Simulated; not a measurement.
# What PBE and PBE0 cost for MnH8O4

MnH8O4 has 13 atoms, and is taken here with a charge of +1 and with spin multiplicity 5, which need not be its ground state. A geometry optimisation at the PBE0-D4/def2-TZVPP level (300 basis functions) took 6.8 min, on 4 threads of an Intel Xeon at 2.5 GHz (Skylake/Cascade Lake).

Neighbour distances at the start: Mn–O 1.76 to 2.21 Å, Mn–H 1.58 Å, O–H 0.98 Å. Geometry optimisations, computed with an electronic-structure code. Settings: unrestricted.

| Method | Basis | Energy (hartree) | Wall time | Hardware |
| --- | --- | --- | --- | --- |
| PBE-D4 | def2-SVP (127 functions) | −1455.61515 | 39 s | 4 threads, Arm Neoverse N1 |
| HF | def2-SVP (127 functions) | −1453.40909 | 2.2 min | 4 threads, Arm Neoverse N1 |
| PBE0-D4 | def2-TZVPP (300 functions) | −1456.17345 | 6.8 min | 4 threads, Intel Xeon at 2.5 GHz (Skylake/Cascade Lake) |

No ratio to PBE-D4/def2-SVP is drawn for PBE0-D4/def2-TZVPP, since the runs differ in hardware and settings. ⟨S²⟩ of the unrestricted determinant reaches 7.00, against 6.00 for a pure spin state.

The PBE0-D4/def2-TZVPP run was launched with `dft run input.yaml --threads 4 --pin off --max-ram 10240MiB --backend cpu --events-out ev --progress --plain --runs-dir out`.

Times are wall-clock times, each measured once on a host shared with other jobs, which makes it rough. The times of the program are those of a development build of December 2026. Unless noted, its times include a search for a lower state from other starts. Results belong to these settings; their convergence is not shown here.
